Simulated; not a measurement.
# The cost of calculations on MnF

MnF has 2 atoms, and is taken here with a charge of +1 and with spin multiplicity 6, which need not be its ground state. A run at the CCSDT(Q)/def2-SVP level (45 basis functions) needed 87 s, on 1 thread of an AMD EPYC. Every run below took under five minutes.

Neighbour distances: Mn–F 1.79 Å. Single points, run with an electronic-structure code. Settings: def2-SVP (45 functions); unrestricted. Each run used 1 thread of an AMD EPYC.

| Method | Energy (hartree) | Correlation energy (hartree) | Wall time | Notes |
| --- | --- | --- | --- | --- |
| PBE | −1250.00682 | – | 4.5 s |  |
| revPBE | −1250.20728 | – | 5.5 s |  |
| r²SCAN | −1250.28758 | – | 11 s |  |
| HF | −1248.82165 | – | 3.7 s |  |
| B3LYP | −1250.36351 | – | 6.0 s |  |
| PBE0 | −1250.03677 | – | 6.0 s |  |
| ωB97M-V | −1250.24862 | – | 19 s |  |
| B2PLYP | −1249.99418 | – | 9.1 s | 10 frozen orbitals |
| RPA@PBE | −1249.19442 | −0.44849 | 12 s | 10 frozen orbitals |
| CCSD(T) | −1249.09300 | −0.27135 | 13 s | 10 frozen orbitals |
| CCSDT(Q) | −1249.09439 | −0.27273 | 87 s | 10 frozen orbitals |

No ratio to PBE is drawn for the higher levels, because of searches for a lower state. CCSDT(Q) lies 1.39 millihartree below CCSD(T). A busy host probably lengthened several of these runs.

The CCSDT(Q) run was launched with `dft run in.yaml --threads 1 --pin off --events-out ev --progress --plain --max-ram 2393MiB`.

Times are wall-clock times, each measured once on a shared host, where other jobs can slow it. The times of the program are those of a development build of December 2026. Unless noted, its times include a search for a lower state from other starts. Results belong to these settings; their convergence is not shown here.
